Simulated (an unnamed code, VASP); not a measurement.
# What HSE06 cost for Ga10Sb3As7

The system is an interface cell of composition Ga10Sb3As7. A run at the HSE06+SOC level (20 atoms, 4×3×1 k mesh) finished in 88 s in the unnamed code, on one NVIDIA GB200 GPU and 8 threads of an Arm Neoverse V2.

Cell: 20 atoms, edges of 4.323, 6.113 and 20.095 Å, angles of 90°. Single point with forces, populations and analysis of states, computed with the unnamed code. Settings: plane waves to 420 eV with PAW; a 4×3×1 k mesh; noncollinear spin. HSE06+SOC took 88 s on one NVIDIA GB200 GPU and 8 threads of an Arm Neoverse V2. Result: gap 0.15 eV, largest force 0.036 eV/Å.

The cell is the same as above. Single point with forces, stress and fields on a grid, run with VASP 6.6.1. Settings: plane waves to 400 eV with PAW (As, Ga_d, Sb); a 6×4×1 k mesh; no spin polarisation. PBEsol with 1 MPI rank on an Intel Xeon. Result: gap 0.09 eV, largest force 0.013 eV/Å.

The HSE06+SOC run was launched with `dft run in.yaml --threads 8 --pin off --max-ram 118750MiB --runs-dir r --events-out ev --progress --plain --backend cuda --devices 0, --max-vram 170GiB`.

Times are wall-clock times, each measured once on a shared host, where other jobs can slow it. Other jobs may have used the GPU too. The unnamed code was a development build of December 2026, and later builds may differ in speed. With spin, its times can include a search for a lower state. Gaps lie between the cell's highest filled and lowest empty level on the k mesh. The results hold for the settings shown, and need not be converged.
